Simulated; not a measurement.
# GaSi2H6Cl at 2 levels of theory: results, times and hardware

GaSi2H6Cl has 10 atoms, and is taken here as neutral and with spin multiplicity 1. A run at the r²SCAN-D4/def2-SVP level (116 basis functions) finished in 1.6 s, on 2 threads of an Intel Xeon 6975P-C (Granite Rapids). Every run below took under ten seconds.

Neighbour distances: Ga–Cl 2.36 Å, Ga–Si 2.41 to 2.52 Å, Si–Cl 2.43 Å, Si–H 1.49 to 1.53 Å. No bond of normal length joins GaSi2H4Cl, H and H, which come within 0.86 Å. Single points, computed with an electronic-structure code. Each run used 2 threads of an Intel Xeon 6975P-C (Granite Rapids).

| Method | Basis | Energy (hartree) | HOMO–LUMO gap (eV) | Wall time | Notes |
| --- | --- | --- | --- | --- | --- |
| r²SCAN-D4 | def2-SVP (116 functions) | −2966.90783 | 1.92 | 1.6 s | no search from other starts |
| HF | STO-3G (51 functions) | −2929.98601 | – | 0.32 s |  |

No ratio is drawn from the two times, since the runs differ in settings.

The r²SCAN-D4/def2-SVP run was launched with `dft run input.yaml --threads 2 --pin off --max-ram 4350MiB --events-out events.jsonl --progress --plain --runs-dir runs`.

Times are wall-clock times, each measured once on a shared host, where other jobs can slow it. The times of the program are those of a development build of December 2026. Unless noted, its times include a search for a lower state from other starts. Results belong to these settings; their convergence is not shown here.
